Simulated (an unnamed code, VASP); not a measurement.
How long does r²SCAN take for VPt?

The system is a crystal of composition VPt. A relaxation of cell and atoms at the r²SCAN level (2 atoms, 14×14×14 k mesh) finished in 29 s in the unnamed code, on 1 thread of an AMD EPYC 9R45 (Zen 5).

Starting cell: 2 atoms, space group Pm-3m, edges of 3.108 Å, angles of 90°, 15.01 Å³ per atom. Relaxation of cell and atoms, run with the unnamed code. Further output: populations. Settings: plane waves to 500 eV with PAW; a 14×14×14 k mesh; spin-polarised. r²SCAN took 29 s on 1 thread of an AMD EPYC 9R45 (Zen 5). Result: relaxed volume 15.07 Å³/atom, no gap, net moment 2.61 μB.

Starting cell: 2 atoms, space group Pm-3m, edges of 3.166 Å, angles of 90°, 15.86 Å³ per atom. Relaxation of cell and atoms, computed with VASP 6.6.1. Further output: populations. Settings: plane waves to 500 eV with PAW (Pt, V_sv); a 6×6×6 k mesh; spin-polarised; PBEsol. Result: relaxed volume 14.29 Å³/atom, no gap.

A busy host probably lengthened the run of PBEsol.

The r²SCAN run was launched with:
    dft run input.yaml --threads 1 --pin off --max-ram 2560MiB --backend cpu --events-out ev --progress --plain --runs-dir out

Times are wall-clock times, each measured once on a shared host, where other jobs can slow it. The unnamed code was a development build of December 2026, and later builds may differ in speed. With spin, its times can include a search for a lower state. Some runs may not have reached the lowest state. The results hold for the settings shown, and need not be converged.
